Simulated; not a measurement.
K2ZrBr6: results and run times by method

The system is a crystal of composition K2ZrBr6. A run at the r²SCAN level (9 atoms, 4×4×4 k mesh) took 11 s, on 2 threads of an Arm Neoverse V2.

Cell: 9 atoms, space group Fm-3m, edges of 7.535 Å, angles of 60°, 33.61 Å³ per atom. Single points with forces, stress and bands on a path, run with an electronic-structure code. Settings: a 4×4×4 k mesh; no spin polarisation. Each run used 2 threads of an Arm Neoverse V2.

Method  Basis        Gap (eV)  Pressure (GPa)  Largest force (eV/Å)  Wall time
PBE     PAW, 420 eV  2.65      0.7             0.046                 4.8 s
r²SCAN  PAW, 500 eV  3.04      0.0             0.000                 11 s

No cost ratio is given, since the runs differ in settings.

The r²SCAN run was launched with:
    dft run input.yaml --threads 2 --pin off --max-ram 3686MiB --backend cpu --events-out ev --progress --plain --runs-dir out

Each time is the wall time of a single run on a shared host, where other jobs can slow it. The times of the program are those of a development build of December 2026. Gaps are read on the k mesh, which can miss the band edges. The results hold for the settings shown, and need not be converged.
